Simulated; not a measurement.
# What PBE and HSE06 cost for W24PS47

The system is a supercell of composition W24PS47 with a charge of +1 per cell. A run at the HSE06 level (72 atoms, 1×1×1 shifted k mesh) needed 16 s, on one NVIDIA H100 GPU and 4 threads of an AMD EPYC 7R13 (Zen 3), building on an earlier run. Every run below took under a minute.

Cell: 72 atoms, edges of 10.833, 10.833 and 12.165 Å, angles of 90°, 90° and 120°, 17.17 Å³ per atom. Single points with forces, run with an electronic-structure code. Settings: no spin polarisation. Hardware for each run: one NVIDIA H100 GPU and 4 threads of an AMD EPYC 7R13 (Zen 3).

| Method | Basis | k mesh | Gap (eV) | Largest force (eV/Å) | Wall time | Notes |
| --- | --- | --- | --- | --- | --- | --- |
| PBE | PAW (an earlier set), 420 eV | 2×2×2 shifted | 0.19 | 0.149 | 7.3 s | started from an earlier run; also populations and analysis of states |
| r²SCAN | PAW (an earlier set), 500 eV | 2×2×2 shifted | 0.23 | 0.279 | 4.2 s |  |
| HSE06 | PAW (an earlier set), 420 eV | 1×1×1 shifted | – | 0.584 | 16 s | started from an earlier run; also populations and analysis of states |

No ratio to PBE is drawn for r²SCAN or HSE06, since the runs differ in settings. At one k point in this cell, the results of HSE06 may be off.

Each time is the wall time of a single run on a shared host, where other jobs can slow it. Other jobs may have used the GPU too. The program was a development build of December 2026, and later builds may differ in speed. Gaps lie between the cell's highest filled and lowest empty level on the k mesh. The results hold for the settings shown, and need not be converged.
